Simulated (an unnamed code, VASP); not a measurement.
# How long does r²SCAN take for TlAlTe2?

The system is a crystal of composition TlAlTe2. A relaxation of cell and atoms at the r²SCAN+rVV10 level (8 atoms, 6×6×2 k mesh) took 2.0 h in VASP, with 1 MPI rank on an Intel Xeon.

Starting cell: 8 atoms, space group P4/nmm, edges of 4.182, 4.182 and 13.192 Å, angles of 90°, 28.84 Å³ per atom. Relaxation of cell and atoms, run with VASP 6.6.1. Settings: plane waves to 550 eV with PAW (Al, Te, Tl_d); a 6×6×2 k mesh; no spin polarisation. r²SCAN+rVV10 took 2.0 h with 1 MPI rank on an Intel Xeon. Result: relaxed volume 29.78 Å³/atom, gap 0.36 eV.

The time of r²SCAN+rVV10 includes a first relaxation with PBE, which took 25 min.

Starting cell: 8 atoms, space group P1, edges of 4.215, 4.152 and 13.531 Å, angles of 89.7°, 88.8° and 91.3°, 29.59 Å³ per atom. Relaxation of cell and atoms, run with the unnamed code. Settings: plane waves to 420 eV with PAW; a 4×4×2 k mesh; no spin polarisation; PBEsol. Result: relaxed volume 30.32 Å³/atom, gap 0.31 eV.

Each step of the r²SCAN+rVV10 run was launched with `mpirun -np 1 vasp_std > vasp.out`.

Times are wall-clock times, each measured once on a host shared with other jobs, which makes it rough. Gaps are read on the k mesh, which can miss the band edges. The results hold for the settings shown, and need not be converged.
